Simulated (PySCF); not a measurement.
# The cost of calculations on C2H4F3OSi

C2H4F3OSi (SMILES FC(F)(F)C1O[SiH3-]1) has 11 atoms, and is taken here with a charge of −1 and with spin multiplicity 1. A run at the PBE0-D3(BJ)/6-31G* level (110 basis functions) took 2.7 s in PySCF, on 1 thread of an Arm Neoverse V2. Every run below took under a minute.

Neighbour distances include: Si–O 1.71 Å, Si–C 2.00 Å, C–F 1.35 to 1.38 Å, C–O 1.46 Å. Single points, computed with PySCF 2.14.0 (with in-house routines). Settings: density fitting. Each one ran with 1 thread of an Arm Neoverse V2.
- PBE0-D3(BJ) (6-31G*, 110 functions; continuum solvent, 1,4-dioxane): 2.7 s; energy −742.32571 hartree, HOMO–LUMO gap 6.50 eV
- ωB97X-D3(BJ) (ma-def2-TZVP, 275 functions): 16 s; energy −743.19913 hartree, HOMO–LUMO gap 7.44 eV

No cost ratio is given, since the runs differ in settings.

Each time is the wall time of a single run on a host shared with other jobs, which makes it rough. The results hold for the settings shown, and need not be converged.
